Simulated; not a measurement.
Li2O: results and run times by method

The system is a periodic cell of composition Li2O. A run at the r²SCAN level (192 atoms, 1×1×1 k mesh) took 82 s, on 7 threads of an Arm Neoverse V2.

Cell: 192 atoms, space group Fm-3m, edges of 12.954 Å, angles of 60°, 8.01 Å³ per atom. Single points with forces, populations and analysis of states, run with an electronic-structure code. Settings: a 1×1×1 k mesh; no spin polarisation. Each one ran with 7 threads of an Arm Neoverse V2.

Method  Basis        Gap (eV)  Wall time  Notes
PBEsol  PAW, 420 eV  4.88      61 s       also stress
r²SCAN  PAW, 500 eV  5.75      82 s

No ratio is drawn from the two times, since the runs differ in settings.

The r²SCAN run was launched with:
    dft run in.yaml --threads 7 --pin off --max-ram 13300MiB --runs-dir r --events-out ev --progress --plain

Each time is the wall time of a single run on a host shared with other jobs, which makes it rough. The program was a development build of December 2026, and later builds may differ in speed. Gaps are read on the k mesh, which can miss the band edges. Results belong to these settings; their convergence is not shown here.
